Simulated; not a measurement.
C3H7NTe: results and run times by method

C3H7NTe (SMILES CC=NC[TeH]) has 12 atoms, and is taken here as neutral and with spin multiplicity 1. A run at the CCSD(T)/def2-TZVPP level (272 basis functions) took 15 min, on 4 threads of an AMD EPYC.

Neighbour distances include: C–Te 2.17 Å, C–N 1.27 to 1.42 Å, C–C 1.49 Å, Te–H 1.66 Å. Single points, run with an electronic-structure code. Settings: core potential. Each one ran with 4 threads of an AMD EPYC.

Method     Basis                       Energy (hartree)  Correlation energy (hartree)  HOMO–LUMO gap (eV)  Dipole (D)  Wall time  Notes
PBE-D4     def2-TZVPP (272 functions)  −441.11412        –                             3.15                1.92        17 s       also forces
r²SCAN-D4  def2-TZVPP (272 functions)  −441.34045        –                             3.54                2.01        29 s       also forces
B3LYP-D4   def2-TZVPP (272 functions)  −441.45179        –                             4.65                2.02        28 s       also forces
PBE0-D4    def2-TZVPP (272 functions)  −441.14731        –                             5.08                –           21 s
ωB97X-V    def2-TZVPP (272 functions)  −441.26990        –                             9.39                –           32 s
B2PLYP     def2-TZVPP (272 functions)  −441.00630        –                             –                   –           32 s       8 frozen orbitals
MP2        def2-QZVPP (520 functions)  −440.55231        −1.38790                      –                   –           1.7 min    8 frozen orbitals
CCSD(T)    def2-TZVPP (272 functions)  −440.39190        −1.23738                      –                   –           15 min     8 frozen orbitals

At the same numerical settings on the same kind of machine, B2PLYP/def2-TZVPP took about as long as ωB97X-V/def2-TZVPP, and CCSD(T)/def2-TZVPP about 29 times as long. No ratio to ωB97X-V/def2-TZVPP is drawn for MP2/def2-QZVPP, since the runs differ in settings.

The CCSD(T)/def2-TZVPP run was launched with:
    dft run in.yaml --threads 4 --pin off --events-out ev --progress --plain --max-ram 10444MiB

Times are wall-clock times, each measured once on a shared host, where other jobs can slow it. The times of the program are those of a development build of December 2026. Unless noted, its times include a search for a lower state from other starts. Results belong to these settings; their convergence is not shown here.
